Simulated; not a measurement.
# The cost of calculations on CBCl2F3

CBCl2F3 (SMILES FB(Cl)C(F)(F)Cl) has 7 atoms, and is taken here as neutral and with spin multiplicity 1. A run at the CCSD(T)/def2-SVP level (106 basis functions) needed 12 s, on 2 threads of an Intel Xeon Platinum 8259CL (Cascade Lake).

Neighbour distances include: C–Cl 1.80 Å, B–Cl 1.73 Å, C–F 1.33 Å, B–F 1.31 Å. Single points, run with an electronic-structure code. Each one ran with 2 threads of an Intel Xeon Platinum 8259CL (Cascade Lake).
- MP2 (def2-TZVPP, 239 functions; 15 frozen orbitals): 7.5 s; energy −1281.51275 hartree, correlation energy −1.36653 hartree
- CCSD(T) (def2-SVP, 106 functions; 15 frozen orbitals): 12 s; energy −1280.46573 hartree, correlation energy −1.08173 hartree

No ratio is drawn from the two times, since the runs differ in settings.

Another geometry was used too. Neighbour distances include: C–Cl 1.81 Å, B–Cl 1.68 Å, C–F 1.35 Å, B–F 1.31 Å. Single point, computed with an electronic-structure code. Settings: def2-SVP (106 functions); no search from other starts. r²SCAN-D4 took 1.9 s on 2 threads of an Intel Xeon Platinum 8259CL (Cascade Lake). Result: energy −1282.19989 hartree, HOMO–LUMO gap 5.93 eV.

The CCSD(T)/def2-SVP run was launched with `dft run input.yaml --threads 2 --pin off --max-ram 5220MiB --events-out events.jsonl --progress --plain --runs-dir runs`.

Times are wall-clock times, each measured once on a shared host, where other jobs can slow it. The program was a development build of December 2026, and later builds may differ in speed. Unless noted, its times include a search for a lower state from other starts. The results hold for the settings shown, and need not be converged.
